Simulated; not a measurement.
# C5H5NO at 2 levels of theory: results, times and hardware

C5H5NO (SMILES C=NC1=CC(=O)C1) has 12 atoms, and is taken here as neutral and with spin multiplicity 1. A run at the r²SCAN-D4/def2-SVP level (123 basis functions) took 2.2 s, on 2 threads of an Intel Xeon at 2.7 GHz. Every run below took under ten seconds.

Neighbour distances: C–O 1.20 Å, C–N 1.25 to 1.33 Å, C–C 1.36 to 1.56 Å, C–H 1.07 to 1.09 Å. Single points, run with an electronic-structure code. Each run used 2 threads of an Intel Xeon at 2.7 GHz.

| Method | Basis | Energy (hartree) | Wall time | Notes |
| --- | --- | --- | --- | --- |
| r²SCAN-D4 | def2-SVP (123 functions) | −323.01243 | 2.2 s | no search from other starts |
| HF | STO-3G (40 functions) | −317.37219 | 0.45 s |  |

No ratio is drawn from the two times, since the runs differ in settings.

The r²SCAN-D4/def2-SVP run was launched with `dft run input.yaml --threads 2 --pin off --max-ram 4350MiB --events-out events.jsonl --progress --plain --runs-dir runs`.

Times are wall-clock times, each measured once on a host shared with other jobs, which makes it rough. The times of the program are those of a development build of December 2026. Unless noted, its times include a search for a lower state from other starts. Results belong to these settings; their convergence is not shown here.
